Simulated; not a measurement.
Be24Zn8O32 at 2 levels of theory: results, times and hardware

The system is an interface cell of composition Be24Zn8O32. A run at the HSE06 level (64 atoms, 3×4×1 k mesh) needed 45 s, on one NVIDIA GB300 GPU and 8 threads of an Arm Neoverse V2. Every run below took under a minute.

Cell: 64 atoms, edges of 4.347, 2.693 and 41.412 Å, angles of 90°. Single points with forces, populations and analysis of states, computed with an electronic-structure code. Settings: a 3×4×1 k mesh; no spin polarisation. Each run used one NVIDIA GB300 GPU and 8 threads of an Arm Neoverse V2.

Method  Basis        Gap (eV)  Largest force (eV/Å)  Wall time
r²SCAN  PAW, 500 eV  1.60      0.051                 4.7 s
HSE06   PAW, 420 eV  2.75      0.102                 45 s

No ratio is drawn from the two times, since the runs differ in settings.

The HSE06 run was launched with:
    dft run in.yaml --threads 8 --pin off --max-ram 118750MiB --runs-dir r --events-out ev --progress --plain --backend cuda --devices 0,

Each time is the wall time of a single run on a host shared with other jobs, which makes it rough. Other jobs may have used the GPU too. The times of the program are those of a development build of December 2026. Gaps lie between the cell's highest filled and lowest empty level on the k mesh. Results belong to these settings; their convergence is not shown here.
